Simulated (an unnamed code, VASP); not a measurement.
# How long does r²SCAN take for YBi3P4?

The system is a crystal of composition YBi3P4. A relaxation of cell and atoms at the r²SCAN+rVV10 level (8 atoms, 4×4×4 k mesh) finished in 48 s in the unnamed code, on 4 threads of an Arm Neoverse V1.

Starting cell: 8 atoms, space group P-43m, edges of 6.701 Å, angles of 90°, 37.62 Å³ per atom. Relaxation of cell and atoms, computed with the unnamed code. Settings: plane waves to 500 eV with PAW; a 4×4×4 k mesh; no spin polarisation. r²SCAN+rVV10 took 48 s on 4 threads of an Arm Neoverse V1. Result: relaxed volume 37.88 Å³/atom, no gap.

The cell is the same as at the start above. Single point with forces and stress, computed with VASP 6.6.1. Settings: plane waves to 520 eV with PAW (Bi_d, P, Y_sv); a 4×4×4 k mesh; no spin polarisation; PBEsol with 1 MPI rank on an Intel Xeon Platinum 8488C (Sapphire Rapids). Result: no gap, pressure 0.0 GPa.

A busy host probably lengthened the run of PBEsol.

The r²SCAN+rVV10 run was launched with `dft run input.yaml --threads 4 --pin off --max-ram 4608MiB --backend cpu --events-out ev --progress --plain --runs-dir out`.

Each time is the wall time of a single run on a host shared with other jobs, which makes it rough. The unnamed code was a development build of December 2026, and later builds may differ in speed. Results belong to these settings; their convergence is not shown here.
